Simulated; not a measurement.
# Timings for CH2Al2ClF: HF and r²SCAN

CH2Al2ClF (SMILES [F][Al-]1([Cl])[CH2][Al+]1) has 7 atoms, and is taken here as neutral and with spin multiplicity 1. A run at the r²SCAN-D4/def2-SVP level (92 basis functions) needed 5.1 s, on 1 thread of an Intel Xeon at 2.5 GHz (Skylake/Cascade Lake).

Neighbour distances include: Al–Cl 2.05 Å, Al–Al 2.82 Å, Al–F 1.67 Å, Al–C 1.98 to 2.02 Å. Single points, computed with an electronic-structure code. Each one ran with 1 thread of an Intel Xeon at 2.5 GHz (Skylake/Cascade Lake).

| Method | Basis | Energy (hartree) | Wall time | Notes |
| --- | --- | --- | --- | --- |
| r²SCAN-D4 | def2-SVP (92 functions) | −1083.76869 | 5.1 s | no search from other starts |
| HF | STO-3G (39 functions) | −1069.29729 | 0.67 s |  |

No cost ratio is given, since the runs differ in settings.

The r²SCAN-D4/def2-SVP run was launched with `dft run input.yaml --threads 1 --pin off --max-ram 2610MiB --events-out events.jsonl --progress --plain --runs-dir runs`.

Times are wall-clock times, each measured once on a shared host, where other jobs can slow it. The times of the program are those of a development build of December 2026. Unless noted, its times include a search for a lower state from other starts. Results belong to these settings; their convergence is not shown here.
